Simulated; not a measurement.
# What PBEsol and HSE06 cost for VSi32C32

The system is a supercell of composition VSi32C32 with a charge of +1 per cell. A run at the HSE06 level (65 atoms, 1×1×1 shifted k mesh) took 2.0 min, on 7 threads of an Arm Neoverse V2. Every run below took under five minutes.

Starting cell: 65 atoms, edges of 8.714 Å, angles of 90°, 10.18 Å³ per atom. Relaxation of the atoms, computed with an electronic-structure code. Further output: populations. Settings: plane waves to 420 eV with PAW; a 1×1×1 shifted k mesh; spin-polarised; symmetry off. PBEsol took 56 s on 7 threads of an Arm Neoverse V2. Result: gap 0.14 eV, net moment 4.00 μB.

Cell: 65 atoms, edges of 8.714 Å, angles of 90°, 10.18 Å³ per atom. Its atoms' positions may differ from those above. Single point with forces, populations and analysis of states, run with an electronic-structure code. Settings: plane waves to 420 eV with PAW; a 1×1×1 shifted k mesh; no spin polarisation; symmetry off. HSE06 took 2.0 min on 7 threads of an Arm Neoverse V2. Result: largest force 0.623 eV/Å.

At one k point in this cell, the results of HSE06 may be off. The forces show that the atoms are well away from equilibrium.

The HSE06 run was launched with `dft run in.yaml --threads 7 --pin off --max-ram 13300MiB --runs-dir r --events-out ev --progress --plain`.

Each time is the wall time of a single run on a host shared with other jobs, which makes it rough. The program was a development build of December 2026, and later builds may differ in speed. With spin, its times can include a search for a lower state. Gaps lie between the cell's highest filled and lowest empty level on the k mesh. The 1×1×1 mesh is coarse, and a denser one would cost more. The results hold for the settings shown, and need not be converged.
